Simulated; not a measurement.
# CH5ClFGaSi at 8 levels of theory: results, times and hardware

CH5ClFGaSi has 10 atoms, and is taken here with a charge of +1 and with spin multiplicity 2. A run at the CCSD(T)/def2-TZVPP level (264 basis functions) took 24 s, on one NVIDIA H100 GPU and 2 threads of an AMD EPYC 7R13 (Zen 3). Every run below took under a minute.

Neighbour distances include: Ga–Cl 2.14 Å, Ga–Si 2.40 Å, Ga–F 1.76 Å, Si–C 1.87 Å. Single points, computed with an electronic-structure code. Settings: unrestricted.

| Method | Basis | Energy (hartree) | Correlation energy (hartree) | Wall time | Hardware | Notes |
| --- | --- | --- | --- | --- | --- | --- |
| PBE-D4 | def2-TZVPP (264 functions) | −2814.56771 | – | 16 s | 2 threads, AMD EPYC 7R13 (Zen 3) |  |
| r²SCAN-D4 | def2-TZVPP (264 functions) | −2815.20865 | – | 26 s | 2 threads, AMD EPYC 7R13 (Zen 3) |  |
| B3LYP-D4 | def2-TZVPP (264 functions) | −2815.43705 | – | 24 s | 2 threads, AMD EPYC 7R13 (Zen 3) |  |
| PBE0-D4 | def2-TZVPP (264 functions) | −2814.66699 | – | 26 s | 2 threads, AMD EPYC 7R13 (Zen 3) |  |
| ωB97M-V | def2-TZVPP (264 functions) | −2815.12346 | – | 51 s | 2 threads, AMD EPYC 7R13 (Zen 3) |  |
| B2PLYP | def2-TZVPP (264 functions) | −2814.62355 | – | 33 s | 2 threads, AMD EPYC 7R13 (Zen 3) | 21 frozen orbitals |
| MP2 | def2-QZVPP (493 functions) | −2813.05712 | −1.24362 | 16 s | 1 × NVIDIA H100 + 2 threads, AMD EPYC 7R13 (Zen 3) | 21 frozen orbitals |
| CCSD(T) | def2-TZVPP (264 functions) | −2812.76383 | −1.01942 | 24 s | 1 × NVIDIA H100 + 2 threads, AMD EPYC 7R13 (Zen 3) | 21 frozen orbitals |

No ratio to PBE-D4/def2-TZVPP is drawn for the higher levels, because of different hardware or settings or searches for a lower state.

The CCSD(T)/def2-TZVPP run was launched with `dft run in.yaml --threads 2 --pin off --events-out ev --progress --plain --max-ram 32768MiB --backend cuda --devices 0, --max-vram 18GiB`.

Each time is the wall time of a single run on a shared host, where other jobs can slow it. Other jobs may have used the GPU too. The program was a development build of December 2026, and later builds may differ in speed. Unless noted, its times include a search for a lower state from other starts. The results hold for the settings shown, and need not be converged.
